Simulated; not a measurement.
# CH3BO: results and run times by method

CH3BO has 6 atoms, and is taken here as neutral and with spin multiplicity 1. A run at the CCSD(T)/def2-TZVPP level (135 basis functions) needed 3.3 s, on 2 threads of an Arm Neoverse V2.

Neighbour distances: B–O 1.20 Å, B–C 1.53 Å, C–H 1.09 Å. Single points, computed with an electronic-structure code. Each one ran with 2 threads of an Arm Neoverse V2.

| Method | Basis | Energy (hartree) | Correlation energy (hartree) | HOMO–LUMO gap (eV) | Wall time | Notes |
| --- | --- | --- | --- | --- | --- | --- |
| BLYP-D4 | def2-TZVPP (135 functions) | −140.07139 | – | – | 0.80 s |  |
| PBE-D4 | def2-TZVPP (135 functions) | −139.92887 | – | – | 0.80 s |  |
| B97M-V | def2-TZVPP (135 functions) | −140.09366 | – | – | 3.0 s |  |
| r²SCAN-D4 | def2-TZVPP (135 functions) | −140.02345 | – | – | 1.4 s |  |
| B3LYP-D4 | def2-TZVPP (135 functions) | −140.11790 | – | – | 0.90 s |  |
| PBE0-D4 | def2-TZVPP (135 functions) | −139.93673 | – | 10.09 | 0.90 s |  |
| ωB97M-V | def2-TZVPP (135 functions) | −140.04901 | – | – | 2.8 s |  |
| B2PLYP | def2-TZVPP (135 functions) | −139.99658 | – | – | 1.4 s | 3 frozen orbitals |
| MP2 | def2-QZVPP (261 functions) | −139.82519 | −0.53567 | – | 4.3 s | 3 frozen orbitals |
| RPA@PBE | def2-TZVPP (135 functions) | −140.05450 | −0.80031 | – | 1.5 s | 3 frozen orbitals |
| CCSD(T) | def2-TZVPP (135 functions) | −139.81871 | −0.53598 | – | 3.3 s | 3 frozen orbitals |

On like hardware and at like settings, B2PLYP/def2-TZVPP took about 0.48 times as long as B97M-V/def2-TZVPP, RPA@PBE/def2-TZVPP about 0.50 times and CCSD(T)/def2-TZVPP about 1.1 times. A ratio under one can come from fewer iterations or a quieter host. No ratio to B97M-V/def2-TZVPP is drawn for B3LYP-D4/def2-TZVPP, PBE0-D4/def2-TZVPP or MP2/def2-QZVPP, because of different settings or a very short run.

The CCSD(T)/def2-TZVPP run was launched with `dft run in.yaml --threads 2 --pin off --events-out ev --progress --plain --max-ram 4352MiB`.

Each time is the wall time of a single run on a shared host, where other jobs can slow it. The program was a development build of December 2026, and later builds may differ in speed. Unless noted, its times include a search for a lower state from other starts. Results belong to these settings; their convergence is not shown here.
